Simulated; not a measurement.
# What LDA and CCSD(T) cost for C2H7ClSi2

C2H7ClSi2 (SMILES ClC1C[SiH2][SiH2]1) has 12 atoms, and is taken here as neutral and with spin multiplicity 1. A run at the CCSD(T)/def2-TZVPP level (286 basis functions) finished in 3.2 min, on 4 threads of an Arm Neoverse V2. Every run below took under five minutes.

Neighbour distances include: Si–Si 2.33 Å, C–Cl 1.80 Å, Si–C 1.91 to 1.92 Å, C–C 1.54 Å. Single points, computed with an electronic-structure code. Each run used 4 threads of an Arm Neoverse V2.

| Method | Basis | Energy (hartree) | Correlation energy (hartree) | HOMO–LUMO gap (eV) | Dipole (D) | Wall time | Notes |
| --- | --- | --- | --- | --- | --- | --- | --- |
| LDA | def2-TZVPP (286 functions) | −1115.08093 | – | 5.25 | – | 1.6 s |  |
| revPBE-D4 | def2-TZVPP (286 functions) | −1119.45287 | – | 5.39 | – | 2.5 s |  |
| B97M-V | def2-TZVPP (286 functions) | −1119.38416 | – | 5.86 | – | 11 s |  |
| r²SCAN-D4 | def2-TZVPP (286 functions) | −1119.51672 | – | 5.88 | 1.70 | 6.5 s | also forces |
| HSE06-D4 | def2-TZVPP (286 functions) | −1119.13947 | – | 6.66 | – | 4.4 s |  |
| PBE0-D4 | def2-TZVPP (286 functions) | −1119.16624 | – | 7.43 | – | 4.1 s |  |
| r²SCAN0-D4 | def2-TZVPP (286 functions) | −1119.50108 | – | 7.77 | – | 7.0 s |  |
| B2PLYP | def2-TZVPP (286 functions) | −1119.19434 | – | – | – | 7.0 s | 17 frozen orbitals |
| MP2 | def2-QZVPP (534 functions) | −1118.07864 | −0.83660 | – | – | 29 s | 17 frozen orbitals |
| RPA@PBE | def2-TZVPP (286 functions) | −1118.50004 | −1.35769 | – | – | 6.0 s | 17 frozen orbitals |
| CCSD(T) | def2-TZVPP (286 functions) | −1118.08762 | −0.87938 | – | – | 3.2 min | 17 frozen orbitals |

At the same numerical settings on the same kind of machine, B2PLYP/def2-TZVPP took about 4.5 times as long as LDA/def2-TZVPP, RPA@PBE/def2-TZVPP about 3.9 times and CCSD(T)/def2-TZVPP about 130 times. No ratio to LDA/def2-TZVPP is drawn for r²SCAN-D4/def2-TZVPP or MP2/def2-QZVPP, since the runs differ in settings.

Each time is the wall time of a single run on a shared host, where other jobs can slow it. The times of the program are those of a development build of December 2026. Unless noted, its times include a search for a lower state from other starts. Results belong to these settings; their convergence is not shown here.
